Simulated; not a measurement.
# How long does HSE06 take for CeS2?

The system is a crystal of composition CeS2. A run at the HSE06 level (3 atoms, 4×4×4 k mesh) needed 19 s, on 4 threads of an Arm Neoverse N1.

Cell: 3 atoms, space group Fm-3m, edges of 4.644 Å, angles of 60°, 23.61 Å³ per atom. Single points with forces and stress, computed with an electronic-structure code. Settings: plane waves to 420 eV with PAW; no spin polarisation. Each run used 4 threads of an Arm Neoverse N1.
- PBE (6×6×6 mesh): 1.2 s; gap 0.93 eV, pressure 0.0 GPa
- HSE06 (4×4×4 mesh; also DOS, populations and fields on a grid): 19 s; gap 1.67 eV, pressure −2.7 GPa
- PBE0 (4×4×4 mesh; also DOS, populations and fields on a grid): 19 s; gap 2.38 eV, pressure −2.7 GPa

No ratio to PBE is drawn for HSE06 or PBE0, since the runs differ in settings.

The HSE06 run was launched with `dft run input.yaml --threads 4 --pin off --max-ram 6144MiB --backend cpu --events-out ev --progress --plain --runs-dir out`.

Each time is the wall time of a single run on a shared host, where other jobs can slow it. The program was a development build of December 2026, and later builds may differ in speed. Gaps are read on the k mesh, which can miss the band edges. The results hold for the settings shown, and need not be converged.
